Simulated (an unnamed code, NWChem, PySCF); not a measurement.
# The cost of calculations on BSiH4O2Cl

BSiH4O2Cl (SMILES OB(Cl)O[SiH3]) has 9 atoms, and is taken here as neutral and with spin multiplicity 1. A run at the CCSD(T)/def2-TZVPP level (233 basis functions) took 49 s in the unnamed code, on 4 threads of an Intel Xeon Platinum 8375C (Ice Lake).

Neighbour distances include: B–Cl 1.78 Å, Si–O 1.66 Å, B–O 1.34 to 1.36 Å, Si–H 1.48 Å. Single points, computed with the unnamed code. Hardware for each run: 4 threads of an Intel Xeon Platinum 8375C (Ice Lake).

| Method | Basis | Energy (hartree) | Correlation energy (hartree) | HOMO–LUMO gap (eV) | Dipole (D) | Wall time | Notes |
| --- | --- | --- | --- | --- | --- | --- | --- |
| BLYP-D4 | def2-TZVPP (233 functions) | −927.65531 | – | 6.71 | – | 1.4 s |  |
| revPBE-D4 | def2-TZVPP (233 functions) | −927.49441 | – | 6.83 | – | 1.4 s |  |
| B97M-V | def2-TZVPP (233 functions) | −927.46001 | – | 7.44 | – | 4.5 s |  |
| r²SCAN-D4 | def2-TZVPP (233 functions) | −927.54191 | – | 7.62 | 1.34 | 2.8 s | also forces |
| HSE06-D4 | def2-TZVPP (233 functions) | −927.19650 | – | 8.34 | – | 2.1 s |  |
| LC-ωPBE | def2-TZVPP (233 functions) | −927.35992 | – | 14.14 | – | 1.9 s |  |
| PBE0-D4 | def2-TZVPP (233 functions) | −927.21968 | – | 9.12 | – | 1.9 s |  |
| B2PLYP | def2-TZVPP (233 functions) | −927.31814 | – | – | – | 3.1 s | 13 frozen orbitals |
| MP2 | def2-QZVPP (431 functions) | −926.46133 | −0.95145 | – | – | 11 s | 13 frozen orbitals |
| RPA@PBE | def2-TZVPP (233 functions) | −926.84075 | −1.42501 | – | – | 3.0 s | 13 frozen orbitals |
| CCSD(T) | def2-TZVPP (233 functions) | −926.43121 | −0.95196 | – | – | 49 s | 13 frozen orbitals |

With matching settings and hardware, B2PLYP/def2-TZVPP took about 2.1 times as long as BLYP-D4/def2-TZVPP, RPA@PBE/def2-TZVPP about 2.1 times and CCSD(T)/def2-TZVPP about 33 times. No ratio to BLYP-D4/def2-TZVPP is drawn for r²SCAN-D4/def2-TZVPP or MP2/def2-QZVPP, since the runs differ in settings.

Neighbour distances include: B–Cl 1.78 Å, Si–O 1.66 Å, B–O 1.34 to 1.36 Å, Si–H 1.48 Å. Single points with forces, run with NWChem 7.3.0.

| Method | Basis | Energy (hartree) | HOMO–LUMO gap (eV) | Dipole (D) | Hardware | Notes |
| --- | --- | --- | --- | --- | --- | --- |
| PBE | 6-311G** (130 functions) | −927.09854 | 6.84 | 1.74 | 1 thread, Intel Xeon Platinum 8488C (Sapphire Rapids) |  |
| r²SCAN | 6-311G** (130 functions) | −927.49755 | 7.70 | 1.75 | 1 thread, AMD EPYC 7R43 (Zen 3) |  |
| B3LYP | 6-31G* (91 functions) | −927.57430 | 8.85 | 1.67 | 1 thread, Intel Xeon Platinum 8559C (Emerald Rapids) | Cartesian functions |

No ratio to PBE/6-311G** is drawn for r²SCAN/6-311G** or B3LYP/6-31G*, since the runs differ in hardware or settings.

The geometry is the same as just above. Single points with forces, run with PySCF 2.14.0. Hardware for each run: 1 thread of an Intel Xeon at 2.5 GHz (Skylake/Cascade Lake).

| Method | Basis | Energy (hartree) | HOMO–LUMO gap (eV) | Dipole (D) | Notes |
| --- | --- | --- | --- | --- | --- |
| PBE | 6-311G** (130 functions) | −927.09854 | 6.84 | 1.74 |  |
| r²SCAN | 6-311G** (130 functions) | −927.49754 | 7.70 | 1.75 |  |
| B3LYP | 6-31G* (91 functions) | −927.57430 | 8.85 | 1.67 | Cartesian functions |

No ratio to PBE/6-311G** is drawn for r²SCAN/6-311G** or B3LYP/6-31G*, because of different settings or possibly different loads on the hosts.

The CCSD(T)/def2-TZVPP run was launched with `dft run in.yaml --threads 4 --pin off --events-out ev --progress --plain --max-ram 10444MiB`.

Each time is the wall time of a single run on a host shared with other jobs, which makes it rough. The times of the unnamed code are those of a development build of December 2026. Unless noted, its times include a search for a lower state from other starts. Results belong to these settings; their convergence is not shown here.
